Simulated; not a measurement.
# C4H4BCl: results and run times by method

C4H4BCl (SMILES ClB1C=CC=C1) has 10 atoms, and is taken here as neutral and with spin multiplicity 1. A run at the CCSD(T)/def2-SVP level (108 basis functions) took 14 s, on 2 threads of an AMD EPYC 7R43 (Zen 3).

Neighbour distances: B–Cl 1.75 Å, C–C 1.36 to 1.51 Å, B–C 1.58 Å, C–H 1.10 Å. Single points, computed with an electronic-structure code. Hardware for each run: 2 threads of an AMD EPYC 7R43 (Zen 3).

| Method | Basis | Energy (hartree) | Correlation energy (hartree) | Wall time | Notes |
| --- | --- | --- | --- | --- | --- |
| MP2 | def2-TZVPP (253 functions) | −638.96126 | −0.90180 | 14 s | 10 frozen orbitals |
| CCSD(T) | def2-SVP (108 functions) | −638.51520 | −0.80453 | 14 s | 10 frozen orbitals |

No ratio is drawn from the two times, since the runs differ in settings.

Another geometry was used too. Neighbour distances: B–Cl 1.68 Å, C–C 1.34 to 1.48 Å, B–C 1.58 Å, C–H 1.08 Å. Single point, run with an electronic-structure code. Settings: def2-SVP (108 functions); no search from other starts. r²SCAN-D4 took 2.5 s on 2 threads of an AMD EPYC 7R43 (Zen 3). Result: energy −639.45773 hartree, HOMO–LUMO gap 2.21 eV.

The CCSD(T)/def2-SVP run was launched with `dft run input.yaml --threads 2 --pin off --max-ram 5220MiB --events-out events.jsonl --progress --plain --runs-dir runs`.

Each time is the wall time of a single run on a shared host, where other jobs can slow it. The program was a development build of December 2026, and later builds may differ in speed. Unless noted, its times include a search for a lower state from other starts. Results belong to these settings; their convergence is not shown here.
